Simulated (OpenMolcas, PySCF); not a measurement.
# CrCl4 at 2 levels of theory: results, times and hardware

CrCl4 (SMILES [Cl][Cr]([Cl])([Cl])[Cl]) has 5 atoms, and is taken here as neutral and with spin multiplicity 3, which need not be its ground state. A run at the MP2/ANO-RCC-VDZP level (106 basis functions) finished in 42 s in PySCF, on 1 thread of an Arm Neoverse V2.

Neighbour distances: Cr–Cl 2.10 to 2.11 Å. Single point, computed with PySCF 2.14.0. Settings: ANO-RCC-VDZP (106 functions); unrestricted; sfX2C. MP2 (25 frozen orbitals) took 42 s on 1 thread of an Arm Neoverse V2. Result: energy −2894.49245 hartree, correlation energy −1.08502 hartree.

⟨S²⟩ of the unrestricted determinant reaches 2.22, against 2.00 for a pure spin state.

The geometry is the same as above. Single point, run with OpenMolcas 26.06. Settings: ANO-RCC-MB (54 functions); restricted open-shell; DKH2. HF result: energy −2893.19715 hartree, dipole 0.03 D.

The MP2/ANO-RCC-VDZP run was launched with `OMP_NUM_THREADS=1 python calc.py`.

Each time is the wall time of a single run on a host shared with other jobs, which makes it rough. The results hold for the settings shown, and need not be converged.
